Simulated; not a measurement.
# Timings for SnNH7: PBE and B3LYP

SnNH7 has 9 atoms, and is taken here as neutral and with spin multiplicity 1. A geometry optimisation at the B3LYP/def2-SVP level (75 basis functions) took 44 s, on 1 thread of an Arm Neoverse V2.

Neighbour distances at the start: Sn–N 2.09 Å, Sn–H 1.72 to 1.73 Å, N–H 1.02 Å, H–H 0.72 Å. No bond of normal length joins SnNH5 and H2, which come within 2.11 Å. Geometry optimisation, run with an electronic-structure code. Settings: def2-SVP (75 functions); core potential. B3LYP took 44 s on 1 thread of an Arm Neoverse V2. Result: energy −273.22774 hartree, dipole 0.95 D.

Neighbour distances at the start: Sn–N 2.09 Å, Sn–H 1.73 to 1.74 Å, N–H 1.03 Å, H–H 0.72 Å. No bond of normal length joins SnNH5 and H2, which come within 2.09 Å. Geometry optimisation, computed with an electronic-structure code. Settings: def2-SVP (75 functions); core potential. PBE took 20 s on 1 thread of an Arm Neoverse V1. Result: energy −273.05560 hartree, dipole 0.97 D.

The B3LYP run was launched with `dft run input.yaml --threads 1 --pin off --max-ram 2048MiB --backend cpu --events-out ev --progress --plain --runs-dir out`.

Times are wall-clock times, each measured once on a shared host, where other jobs can slow it. The program was a development build of December 2026, and later builds may differ in speed. Unless noted, its times include a search for a lower state from other starts. Results belong to these settings; their convergence is not shown here.
